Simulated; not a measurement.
How long does r²SCAN take for CH5NSZn?

CH5NSZn (SMILES NC[S][ZnH]) has 9 atoms, and is taken here as neutral and with spin multiplicity 1. A run at the r²SCAN-D4/def2-SVP level (102 basis functions) took 1.8 s, on 2 threads of an Arm Neoverse V2. Every run below took under ten seconds.

Neighbour distances include: Zn–S 2.24 Å, C–S 1.87 Å, C–N 1.42 Å, Zn–H 1.51 Å. Single points, computed with an electronic-structure code. Hardware for each run: 2 threads of an Arm Neoverse V2.

Method     Basis                     Energy (hartree)  Wall time  Notes
r²SCAN-D4  def2-SVP (102 functions)  −2272.90772       1.8 s      no search from other starts
HF         STO-3G (42 functions)     −2244.39509       0.93 s

No ratio is drawn from the two times, since the runs differ in settings.

The r²SCAN-D4/def2-SVP run was launched with:
    dft run input.yaml --threads 2 --pin off --max-ram 4350MiB --events-out events.jsonl --progress --plain --runs-dir runs

Each time is the wall time of a single run on a host shared with other jobs, which makes it rough. The program was a development build of December 2026, and later builds may differ in speed. Unless noted, its times include a search for a lower state from other starts. The results hold for the settings shown, and need not be converged.
